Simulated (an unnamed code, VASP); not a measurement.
# The cost of calculations on CdZnSe2

The system is a crystal of composition CdZnSe2. A run at the G₀W₀@PBE level (4 atoms, 4×4×4 k mesh) finished in 14 s in the unnamed code, on one NVIDIA H100 GPU and 2 threads of an AMD EPYC 7R13 (Zen 3).

Cell: 4 atoms, space group P-4m2, edges of 4.150, 4.150 and 5.962 Å, angles of 90°, 25.68 Å³ per atom. Single points, run with the unnamed code. Settings: no spin polarisation.

| Method | Basis | k mesh | Gap (eV) | Pressure (GPa) | Largest force (eV/Å) | Wall time | Hardware | Notes |
| --- | --- | --- | --- | --- | --- | --- | --- | --- |
| PBE | PAW, 420 eV | 4×4×4 | 0.78 | 1.8 | 0.029 | 2.0 s | 4 threads, Intel Xeon Platinum 8488C (Sapphire Rapids) | also forces and stress |
| r²SCAN | PAW, 500 eV | 5×5×4 | 1.30 | −0.1 | 0.009 | 31 s | 2 threads, Intel Xeon Platinum 8259CL (Cascade Lake) | also forces, stress and bands on a path |
| HSE06 | PAW, 420 eV | 4×4×4 | 1.80 | 0.6 | 0.098 | 40 s | 1 × NVIDIA H100 + 2 threads, AMD EPYC 7R13 (Zen 3) | also forces, stress and bands on a path |
| PBE0 | PAW, 420 eV | 4×4×4 | 2.43 | 0.5 | 0.097 | 40 s | 1 × NVIDIA H100 + 2 threads, AMD EPYC 7R13 (Zen 3) | also forces, stress and bands on a path |
| G₀W₀@HSE06 | PAW, 420 eV | 4×4×4 | 2.19 | – | – | 39 s | 1 × NVIDIA H100 + 2 threads, AMD EPYC 7R13 (Zen 3) | 306 empty bands; screening to 120 eV; contour deformation |
| G₀W₀@PBE | PAW, 420 eV | 4×4×4 | 1.55 | – | – | 14 s | 1 × NVIDIA H100 + 2 threads, AMD EPYC 7R13 (Zen 3) | 306 empty bands; screening to 120 eV; contour deformation |
| G₀W₀@PBEsol | PAW, 420 eV | 4×4×4 | 1.48 | – | – | 20 s | 1 × NVIDIA H100 + 2 threads, AMD EPYC 7R13 (Zen 3) | 306 empty bands; screening to 120 eV; contour deformation |

No ratio to PBE is drawn for the higher levels, since the runs differ in hardware and settings. From PBE to HSE06 the gap goes from 0.78 to 1.80 eV. The 2.19 eV of G₀W₀@HSE06 is a quasiparticle gap; its starting point has 1.80 eV.

The cell is the same as above. Single points with forces and stress, run with VASP 6.6.1. Settings: no spin polarisation.

| Method | Basis | k mesh | Gap (eV) | Pressure (GPa) | Largest force (eV/Å) | Notes |
| --- | --- | --- | --- | --- | --- | --- |
| PBE | PAW (Cd, Se, Zn), 520 eV | 5×5×4 | 0.78 | 2.0 | 0.016 | also bands on a path |
| r²SCAN | PAW (Cd, Se, Zn), 520 eV | 5×5×4 | 1.29 | 0.1 | 0.012 | also bands on a path |
| PBE0 | PAW (Cd, Se, Zn), 400 eV | 4×4×4 | 2.45 | 0.2 | 0.074 |  |

The gap is 0.51 eV wider with r²SCAN than with PBE.

Starting cell: 4 atoms, space group P-4m2, edges of 4.198, 4.198 and 6.016 Å, angles of 90°, 26.50 Å³ per atom. Relaxations of cell and atoms, run with the unnamed code. Settings: a 6×6×4 k mesh; no spin polarisation. Hardware for each run: 2 threads of an Intel Xeon 6975P-C (Granite Rapids).

| Method | Basis | Relaxed volume (Å³/atom) | Gap (eV) | Wall time | Notes |
| --- | --- | --- | --- | --- | --- |
| PBEsol | PAW, 420 eV | 25.10 | 0.73 | 15 s | also fields on a grid |
| r²SCAN | PAW, 500 eV | 25.65 | 1.30 | 26 s |  |

No cost ratio is given, since the runs differ in settings.

Starting cell: 4 atoms, space group P-4m2, edges of 4.150, 4.150 and 5.957 Å, angles of 90°, 25.65 Å³ per atom. Relaxation of cell and atoms, run with the unnamed code. Settings: plane waves to 420 eV with PAW; a 4×4×4 k mesh; no spin polarisation. HSE06 took 2.8 min on 2 threads of an Intel Xeon 6975P-C (Granite Rapids). Result: relaxed volume 25.98 Å³/atom, gap 1.78 eV.

The HSE06 (relaxation) run was launched with `dft run input.yaml --threads 2 --pin off --max-ram 2211MiB --backend cpu --events-out ev --progress --plain --runs-dir out`.

Times are wall-clock times, each measured once on a host shared with other jobs, which makes it rough. Other jobs may have used the GPU too. The unnamed code was a development build of December 2026, and later builds may differ in speed. Gaps are read on the k mesh, which can miss the band edges. Results belong to these settings; their convergence is not shown here.
